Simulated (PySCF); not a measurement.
The cost of calculations on ZrAlH7O4

ZrAlH7O4 has 13 atoms, and is taken here as neutral and with spin multiplicity 1. A run at the CCSD(T)/def2-SVP level (140 basis functions) needed 3.6 min in PySCF, on 2 threads of an Intel Xeon 6975P-C (Granite Rapids). Every run below took under five minutes.

Neighbour distances include: Zr–Al 3.10 Å, Zr–O 1.92 to 2.13 Å, Al–O 1.84 Å, Zr–H 2.16 Å. Single points, computed with PySCF 2.14.0. Settings: density fitting; core potential. Each one ran with 2 threads of an Intel Xeon 6975P-C (Granite Rapids).

Method     Basis                       Energy (hartree)  Correlation energy (hartree)  HOMO–LUMO gap (eV)  Dipole (D)  Wall time  Notes
PBE-D4     def2-TZVPP (320 functions)  −594.58636        –                             4.94                2.90        34 s
SVWN5      def2-TZVPP (320 functions)  −591.69800        –                             4.78                2.85        25 s
r²SCAN-D4  def2-TZVPP (320 functions)  −594.88599        –                             5.56                2.91        54 s
B3LYP-D4   def2-TZVPP (320 functions)  −595.09670        –                             6.61                2.81        25 s
PBE0-D4    def2-TZVPP (320 functions)  −594.58136        –                             7.06                2.80        23 s
ωB97M-V    def2-TZVPP (320 functions)  −594.83158        –                             10.44               2.82        1.9 min
PBE-QIDH   def2-TZVPP (320 functions)  −594.39549        –                             –                   –           22 s       9 frozen orbitals
MP2        def2-TZVPP (320 functions)  −593.85045        −1.42821                      –                   –           7.8 s      9 frozen orbitals
CCSD(T)    def2-SVP (140 functions)    −593.09927        −1.15420                      –                   –           3.6 min    9 frozen orbitals

On like hardware and at like settings, ωB97M-V/def2-TZVPP took about 3.3 times as long as PBE-D4/def2-TZVPP, PBE-QIDH/def2-TZVPP about 0.65 times and MP2/def2-TZVPP about 0.23 times. A ratio under one can come from fewer iterations or a quieter host. No ratio to PBE-D4/def2-TZVPP is drawn for CCSD(T)/def2-SVP, since the runs differ in settings.

The CCSD(T)/def2-SVP run was launched with:
    python input.py

Times are wall-clock times, each measured once on a host shared with other jobs, which makes it rough. The results hold for the settings shown, and need not be converged.
